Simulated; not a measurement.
# How long does r²SCAN take for C2H5F3GeO?

C2H5F3GeO (SMILES [OH][Ge]([F])([F])[CH2]CF) has 12 atoms, and is taken here as neutral and with spin multiplicity 1. A run at the r²SCAN-D4/def2-SVP level (141 basis functions) finished in 2.5 s, on 2 threads of an Intel Xeon Platinum 8375C (Ice Lake). Every run below took under ten seconds.

Neighbour distances include: Ge–F 1.74 to 1.75 Å, Ge–O 1.71 Å, Ge–C 1.99 Å, C–F 1.37 Å. Single points, run with an electronic-structure code. Each one ran with 2 threads of an Intel Xeon Platinum 8375C (Ice Lake).

| Method | Basis | Energy (hartree) | HOMO–LUMO gap (eV) | Wall time | Notes |
| --- | --- | --- | --- | --- | --- |
| r²SCAN-D4 | def2-SVP (141 functions) | −2530.25615 | 7.80 | 2.5 s | no search from other starts |
| HF | STO-3G (53 functions) | −2497.48016 | – | 0.46 s |  |

No cost ratio is given, since the runs differ in settings.

The r²SCAN-D4/def2-SVP run was launched with `dft run input.yaml --threads 2 --pin off --max-ram 6090MiB --events-out events.jsonl --progress --plain --runs-dir runs`.

Each time is the wall time of a single run on a host shared with other jobs, which makes it rough. The program was a development build of December 2026, and later builds may differ in speed. Unless noted, its times include a search for a lower state from other starts. Results belong to these settings; their convergence is not shown here.
